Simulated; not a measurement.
# What r²SCAN and HSE06 cost for Al48O73

The system is a supercell of composition Al48O73 with a charge of −1 per cell. A run at the HSE06 level (121 atoms, 1×1×1 shifted k mesh) took 71 s, on one NVIDIA GB300 GPU and 8 threads of an Arm Neoverse V2. Every run below took under five minutes.

Cell: 121 atoms, edges of 9.548, 9.548 and 13.014 Å, angles of 90°, 90° and 120°, 8.49 Å³ per atom. Single points with forces, populations and analysis of states, computed with an electronic-structure code. Settings: a 1×1×1 shifted k mesh; spin-polarised; symmetry off. Hardware for each run: one NVIDIA GB300 GPU and 8 threads of an Arm Neoverse V2.

| Method | Basis | Gap (eV) | Largest force (eV/Å) | Net moment (μB) | Wall time |
| --- | --- | --- | --- | --- | --- |
| r²SCAN | PAW, 500 eV | 1.62 | 0.176 | 1.00 | 12 s |
| HSE06 | PAW, 420 eV | 3.11 | 0.241 | 1.00 | 71 s |

No ratio is drawn from the two times, since the runs differ in settings.

The HSE06 run was launched with `dft run in.yaml --threads 8 --pin off --max-ram 118750MiB --runs-dir r --events-out ev --progress --plain --backend cuda --devices 0,`.

Times are wall-clock times, each measured once on a host shared with other jobs, which makes it rough. Other jobs may have used the GPU too. The program was a development build of December 2026, and later builds may differ in speed. With spin, its times can include a search for a lower state. Gaps lie between the cell's highest filled and lowest empty level on the k mesh. The 1×1×1 mesh is coarse, and a denser one would cost more. Results belong to these settings; their convergence is not shown here.
